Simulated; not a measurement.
# CH3BN at 6 levels of theory: results, times and hardware

CH3BN has 6 atoms, and is taken here as neutral and with spin multiplicity 2. A run at the CCSD(T)/def2-TZVPP level (135 basis functions) finished in 49 s, on 2 threads of an Arm Neoverse N1. Every run below took under a minute.

Neighbour distances: C–N 1.32 Å, B–N 1.25 Å, C–H 1.08 Å, B–H 1.17 Å. Single points, computed with an electronic-structure code. Settings: def2-TZVPP (135 functions); unrestricted. Hardware for each run: 2 threads of an Arm Neoverse N1.

| Method | Energy (hartree) | Correlation energy (hartree) | Wall time | Notes |
| --- | --- | --- | --- | --- |
| PBE-D4 | −119.34848 | – | 2.4 s |  |
| r²SCAN-D4 | −119.43625 | – | 5.0 s |  |
| B3LYP-D4 | −119.52199 | – | 3.5 s |  |
| PBE0-D4 | −119.35702 | – | 3.2 s |  |
| ωB97M-V | −119.45015 | – | 10 s |  |
| CCSD(T) | −119.23581 | −0.48098 | 49 s | 3 frozen orbitals |

No ratio to PBE-D4 is drawn for the higher levels, because of different settings or searches for a lower state.

The CCSD(T) run was launched with `dft run in.yaml --threads 2 --pin off --events-out ev --progress --plain --max-ram 4352MiB`.

Times are wall-clock times, each measured once on a shared host, where other jobs can slow it. The program was a development build of December 2026, and later builds may differ in speed. Unless noted, its times include a search for a lower state from other starts. The results hold for the settings shown, and need not be converged.
